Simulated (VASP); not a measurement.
# Ga3Bi2N3 at 2 levels of theory: results, times and hardware

The system is a crystal of composition Ga3Bi2N3. A run at the r²SCAN level (8 atoms, 6×6×4 k mesh) took 21 min in VASP, with 1 MPI rank on an Intel Xeon (Emerald Rapids).

Cell: 8 atoms, space group P-62m, edges of 5.567, 5.567 and 10.828 Å, angles of 90°, 90° and 120°, 36.33 Å³ per atom. Single points with forces, stress and fields on a grid, computed with VASP 6.6.1. Settings: a 6×6×4 k mesh; no spin polarisation.

| Method | Basis | Gap (eV) | Pressure (GPa) | Largest force (eV/Å) | Wall time | Hardware |
| --- | --- | --- | --- | --- | --- | --- |
| PBE | PAW (Bi_d, Ga_d, N), 600 eV | 1.05 | −0.1 | 0.003 | 10 min | 1 MPI rank, Intel Xeon |
| r²SCAN | PAW (Bi_d, Ga_d, N), 660 eV | 1.19 | −1.3 | 0.309 | 21 min | 1 MPI rank, Intel Xeon (Emerald Rapids) |

No ratio is drawn from the two times, since the runs differ in hardware and settings. The time of r²SCAN includes a first step with PBE, which took 7.1 min.

Each step of the r²SCAN run was launched with `mpirun -np 1 vasp_std > vasp.out`.

Each time is the wall time of a single run on a host shared with other jobs, which makes it rough. Gaps are read on the k mesh, which can miss the band edges. The results hold for the settings shown, and need not be converged.
